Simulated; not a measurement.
# YbMn at 2 levels of theory: results, times and hardware

The system is a crystal of composition YbMn. A run at the r²SCAN level (2 atoms, 10×10×10 k mesh) finished in 22 s, on 2 threads of an Arm Neoverse V2.

Cell: 2 atoms, space group Pm-3m, edges of 3.538 Å, angles of 90°, 22.14 Å³ per atom. Single points with forces, stress and populations, run with an electronic-structure code. Settings: a 10×10×10 k mesh; spin-polarised. Each run used 2 threads of an Arm Neoverse V2.
- PBE (plane waves to 420 eV with PAW): 6.6 s; no gap, pressure 0.0 GPa, net moment 3.82 μB
- r²SCAN (plane waves to 500 eV with PAW; also fields on a grid): 22 s; no gap, pressure 1.7 GPa, net moment 4.06 μB

No ratio is drawn from the two times, since the runs differ in settings.

The r²SCAN run was launched with `dft run input.yaml --threads 2 --pin off --max-ram 2662MiB --backend cpu --events-out ev --progress --plain --runs-dir out`.

Each time is the wall time of a single run on a host shared with other jobs, which makes it rough. The times of the program are those of a development build of December 2026. With spin, its times can include a search for a lower state. The results hold for the settings shown, and need not be converged.
